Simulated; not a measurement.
# How long does CCSD(T) take for Si2H5SOCl?

Si2H5SOCl (SMILES O[SiH2][SiH](S)Cl) has 10 atoms, and is taken here as neutral and with spin multiplicity 1. A run at the CCSD(T)/def2-TZVPP level (269 basis functions) needed 1.8 min, on 4 threads of an Intel Xeon Platinum 8259CL (Cascade Lake). Every run below took under five minutes.

Neighbour distances include: Si–Cl 2.08 Å, Si–S 2.13 Å, Si–Si 2.34 Å, Si–O 1.65 Å. Single points, computed with an electronic-structure code. Each run used 4 threads of an Intel Xeon Platinum 8259CL (Cascade Lake).

| Method | Basis | Energy (hartree) | Correlation energy (hartree) | HOMO–LUMO gap (eV) | Dipole (D) | Wall time | Notes |
| --- | --- | --- | --- | --- | --- | --- | --- |
| PBE-D4 | def2-TZVPP (269 functions) | −1515.08400 | – | 4.60 | 0.84 | 3.0 s | also forces |
| r²SCAN-D4 | def2-TZVPP (269 functions) | −1515.67460 | – | 5.16 | 0.88 | 5.0 s | also forces |
| B3LYP-D4 | def2-TZVPP (269 functions) | −1515.91000 | – | 6.23 | 0.86 | 6.5 s | also forces |
| PBE0-D4 | def2-TZVPP (269 functions) | −1515.21200 | – | 6.63 | – | 4.3 s |  |
| ωB97X-V | def2-TZVPP (269 functions) | −1515.57251 | – | 10.94 | – | 9.5 s |  |
| B2PLYP | def2-TZVPP (269 functions) | −1515.26829 | – | – | – | 6.5 s | 21 frozen orbitals |
| MP2 | def2-QZVPP (487 functions) | −1513.85488 | −0.92436 | – | – | 25 s | 21 frozen orbitals |
| CCSD(T) | def2-TZVPP (269 functions) | −1513.83376 | −0.94904 | – | – | 1.8 min | 21 frozen orbitals |

On like hardware and at like settings, r²SCAN-D4/def2-TZVPP took about 1.7 times as long as PBE-D4/def2-TZVPP, and B3LYP-D4/def2-TZVPP about 2.2 times. No ratio to PBE-D4/def2-TZVPP is drawn for the other higher levels, since the runs differ in settings.

The CCSD(T)/def2-TZVPP run was launched with `dft run in.yaml --threads 4 --pin off --events-out ev --progress --plain --max-ram 10444MiB`.

Times are wall-clock times, each measured once on a host shared with other jobs, which makes it rough. The times of the program are those of a development build of December 2026. Unless noted, its times include a search for a lower state from other starts. The results hold for the settings shown, and need not be converged.
